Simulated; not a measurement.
# The cost of calculations on C3H3FZn

C3H3FZn (SMILES [F][Zn][C]1=CC1) has 8 atoms, and is taken here as neutral and with spin multiplicity 1. A run at the CCSD(T)/def2-TZVPP level (230 basis functions) needed 66 s, on 4 threads of an Intel Xeon Platinum 8375C (Ice Lake). Every run below took under five minutes.

Neighbour distances: Zn–F 1.75 Å, Zn–C 1.87 Å, C–C 1.30 to 1.53 Å, C–H 1.08 to 1.09 Å. Single points, computed with an electronic-structure code. Hardware for each run: 4 threads of an Intel Xeon Platinum 8375C (Ice Lake).

| Method | Basis | Energy (hartree) | Correlation energy (hartree) | HOMO–LUMO gap (eV) | Dipole (D) | Wall time | Notes |
| --- | --- | --- | --- | --- | --- | --- | --- |
| BLYP-D4 | def2-TZVPP (230 functions) | −1995.43662 | – | 4.31 | – | 1.3 s |  |
| revPBE-D4 | def2-TZVPP (230 functions) | −1995.22725 | – | 4.38 | – | 1.3 s |  |
| B97M-V | def2-TZVPP (230 functions) | −1995.00500 | – | 4.70 | – | 4.7 s |  |
| r²SCAN-D4 | def2-TZVPP (230 functions) | −1995.26883 | – | 4.71 | 2.41 | 2.9 s | also forces |
| HSE06-D4 | def2-TZVPP (230 functions) | −1994.89715 | – | 5.57 | – | 2.2 s |  |
| PBE0-D4 | def2-TZVPP (230 functions) | −1994.90982 | – | 6.34 | – | 2.0 s |  |
| r²SCANh-D4 | def2-TZVPP (230 functions) | −1995.24106 | – | 5.46 | – | 3.0 s |  |
| B2PLYP | def2-TZVPP (230 functions) | −1994.95677 | – | – | – | 3.7 s | 13 frozen orbitals |
| MP2 | def2-QZVPP (418 functions) | −1993.99122 | −1.32494 | – | – | 12 s | 13 frozen orbitals |
| RPA@PBE | def2-TZVPP (230 functions) | −1994.29953 | −1.76619 | – | – | 3.2 s | 13 frozen orbitals |
| CCSD(T) | def2-TZVPP (230 functions) | −1993.86086 | −1.24668 | – | – | 66 s | 13 frozen orbitals |

On like hardware and at like settings, B2PLYP/def2-TZVPP took about 2.8 times as long as BLYP-D4/def2-TZVPP, RPA@PBE/def2-TZVPP about 2.4 times and CCSD(T)/def2-TZVPP about 51 times. No ratio to BLYP-D4/def2-TZVPP is drawn for r²SCAN-D4/def2-TZVPP or MP2/def2-QZVPP, since the runs differ in settings.

The CCSD(T)/def2-TZVPP run was launched with `dft run in.yaml --threads 4 --pin off --events-out ev --progress --plain --max-ram 10444MiB`.

Each time is the wall time of a single run on a shared host, where other jobs can slow it. The times of the program are those of a development build of December 2026. Unless noted, its times include a search for a lower state from other starts. The results hold for the settings shown, and need not be converged.
